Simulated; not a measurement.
# The cost of calculations on La2Sc4O9

The system is a crystal of composition La2Sc4O9. A run at the HSE06 level (15 atoms, 4×4×2 k mesh) finished in 2.0 min, on one NVIDIA H100 GPU and 2 threads of an AMD EPYC 7R13 (Zen 3). Every run below took under five minutes.

Cell: 15 atoms, space group C2/m, edges of 7.441, 7.441 and 8.521 Å, angles of 104°, 104° and 25.7°, 13.22 Å³ per atom. Single points with forces, stress and bands on a path, run with an electronic-structure code. Settings: no spin polarisation. Each one ran with one NVIDIA H100 GPU and 2 threads of an AMD EPYC 7R13 (Zen 3).
- PBE (plane waves to 420 eV with PAW; 8×8×4 mesh): 46 s; gap 3.29 eV, pressure 2.4 GPa, largest force 0.134 eV/Å
- r²SCAN (plane waves to 500 eV with PAW; 8×8×4 mesh): 24 s; gap 3.74 eV, pressure 0.0 GPa, largest force 0.001 eV/Å
- HSE06 (plane waves to 420 eV with PAW; 4×4×2 mesh): 2.0 min; gap 4.81 eV, pressure −1.0 GPa, largest force 0.109 eV/Å
- PBE0 (plane waves to 420 eV with PAW; 4×4×2 mesh; also fields on a grid): 1.7 min; gap 5.57 eV, pressure −0.9 GPa, largest force 0.098 eV/Å

No ratio to PBE is drawn for r²SCAN, HSE06 or PBE0, since the runs differ in settings.

Starting cell: 15 atoms, space group C2/m, edges of 7.474, 7.474 and 8.575 Å, angles of 104.3°, 104.3° and 25.8°, 13.46 Å³ per atom. Relaxation of cell and atoms, computed with an electronic-structure code. Further output: fields on a grid. Settings: plane waves to 500 eV with PAW; an 8×8×4 k mesh; no spin polarisation. r²SCAN took 1.9 min on one NVIDIA H100 GPU and 2 threads of an AMD EPYC 7R13 (Zen 3). Result: relaxed volume 13.22 Å³/atom, gap 3.74 eV.

Times are wall-clock times, each measured once on a shared host, where other jobs can slow it. Other jobs may have used the GPU too. The times of the program are those of a development build of December 2026. Gaps are read on the k mesh, which can miss the band edges. Results belong to these settings; their convergence is not shown here.
